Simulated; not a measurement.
Timings for NbTe2: PBE, RPA@PBE and more

NbTe2 has 3 atoms, and is taken here as neutral and with spin multiplicity 2. A run at the RPA@PBE/def2-TZVP level (140 basis functions) needed 12 s, on 2 threads of an Arm Neoverse V1, building on an earlier run. Every run below took under five minutes.

Neighbour distances: Te–Te 2.72 Å, Nb–Te 2.65 Å. Single points, run with an electronic-structure code. Each run used 2 threads of an Arm Neoverse V1.

Method     Basis                      Energy (hartree)  Correlation energy (hartree)  Dipole (D)  Wall time  Notes
BLYP-D4    def2-TZVP (140 functions)  −592.89988        –                             –           7.0 s      unrestricted; no search from other starts; core potential; started from an earlier run
PBE-D4     def2-TZVP (140 functions)  −593.03322        –                             –           6.5 s      unrestricted; no search from other starts; core potential; started from an earlier run
r²SCAN-D4  def2-TZVP (140 functions)  −593.25640        –                             –           34 s       unrestricted; no search from other starts; core potential; started from an earlier run
HF         STO-3G (81 functions)      −16810.31369      –                             –           17 s       unrestricted; no search from other starts
B3LYP      def2-TZVP (140 functions)  −593.19153        –                             4.02        60 s       restricted open-shell; core potential; also forces
HSE06-D4   def2-TZVP (140 functions)  −593.02640        –                             –           21 s       unrestricted; no search from other starts; core potential; started from an earlier run
PBE0-D4    def2-TZVP (140 functions)  −593.02980        –                             4.08        22 s       unrestricted; no search from other starts; core potential; started from an earlier run; also forces
PBE-QIDH   def2-TZVP (140 functions)  −592.60520        –                             –           30 s       8 frozen orbitals; unrestricted; no search from other starts; core potential; started from an earlier run
MP2        def2-TZVP (140 functions)  −591.60861        −1.21421                      –           13 s       8 frozen orbitals; unrestricted; no search from other starts; core potential; started from an earlier run
RPA@PBE    def2-TZVP (140 functions)  −591.95116        −1.62682                      –           12 s       8 frozen orbitals; unrestricted; no search from other starts; core potential; started from an earlier run

No ratio to PBE-D4/def2-TZVP is drawn for the higher levels, because of different settings or a start from an earlier run. ⟨S²⟩ of the unrestricted determinant reaches 1.76, against 0.75 for a pure spin state.

The RPA@PBE/def2-TZVP run was launched with:
    dft run in.yaml --threads 2 --pin off --events-out ev --progress --plain --max-ram 4352MiB

Times are wall-clock times, each measured once on a host shared with other jobs, which makes it rough. The times of the program are those of a development build of December 2026. Unless noted, its times include a search for a lower state from other starts. Results belong to these settings; their convergence is not shown here.
